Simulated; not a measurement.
# Timings for CH4FNOS: PBE, CCSD(T) and more

CH4FNOS has 9 atoms, and is taken here as neutral and with spin multiplicity 1. A run at the CCSD(T)/def2-TZVPP level (222 basis functions) finished in 2.4 min, on 4 threads of an Arm Neoverse V1. Every run below took under five minutes.

Neighbour distances include: C–S 1.72 Å, C–O 1.27 Å, C–N 1.33 Å, S–H 1.51 Å. No bond of normal length joins CH4NOS and F, which come within 1.19 Å. The geometry comes from a search for a transition state. Single points, computed with an electronic-structure code. Hardware for each run: 4 threads of an Arm Neoverse V1.

| Method | Basis | Energy (hartree) | Correlation energy (hartree) | HOMO–LUMO gap (eV) | Wall time | Notes |
| --- | --- | --- | --- | --- | --- | --- |
| BLYP-D4 | def2-TZVPP (222 functions) | −668.64721 | – | – | 3.1 s |  |
| PBE-D4 | def2-TZVPP (222 functions) | −668.24197 | – | – | 2.5 s |  |
| B97M-V | def2-TZVPP (222 functions) | −668.50477 | – | – | 7.5 s |  |
| r²SCAN-D4 | def2-TZVPP (222 functions) | −668.53159 | – | – | 4.7 s |  |
| HF | STO-3G (33 functions) | −658.43756 | – | – | 0.10 s |  |
| B3LYP-D4 | def2-TZVPP (222 functions) | −668.71011 | – | – | 2.3 s |  |
| PBE0-D4 | def2-TZVPP (222 functions) | −668.26580 | – | 7.14 | 2.5 s |  |
| ωB97M-V | def2-TZVPP (222 functions) | −668.57159 | – | – | 7.5 s |  |
| B2PLYP | def2-TZVPP (222 functions) | −668.37400 | – | – | 5.0 s | 9 frozen orbitals |
| MP2 | def2-QZVPP (418 functions) | −667.78064 | −1.15554 | – | 19 s | 9 frozen orbitals |
| RPA@PBE | def2-TZVPP (222 functions) | −668.18692 | −1.65439 | – | 5.0 s | 9 frozen orbitals |
| CCSD(T) | def2-TZVPP (222 functions) | −667.73503 | −1.13283 | – | 2.4 min | 9 frozen orbitals |

On like hardware and at like settings, B2PLYP/def2-TZVPP took about 0.67 times as long as B97M-V/def2-TZVPP, RPA@PBE/def2-TZVPP about 0.67 times and CCSD(T)/def2-TZVPP about 19 times. A ratio under one can come from fewer iterations or a quieter host. No ratio to B97M-V/def2-TZVPP is drawn for MP2/def2-QZVPP, since the runs differ in settings.

The CCSD(T)/def2-TZVPP run was launched with `dft run in.yaml --threads 4 --pin off --events-out ev --progress --plain --max-ram 9574MiB`.

Each time is the wall time of a single run on a host shared with other jobs, which makes it rough. The program was a development build of December 2026, and later builds may differ in speed. Unless noted, its times include a search for a lower state from other starts. The results hold for the settings shown, and need not be converged.
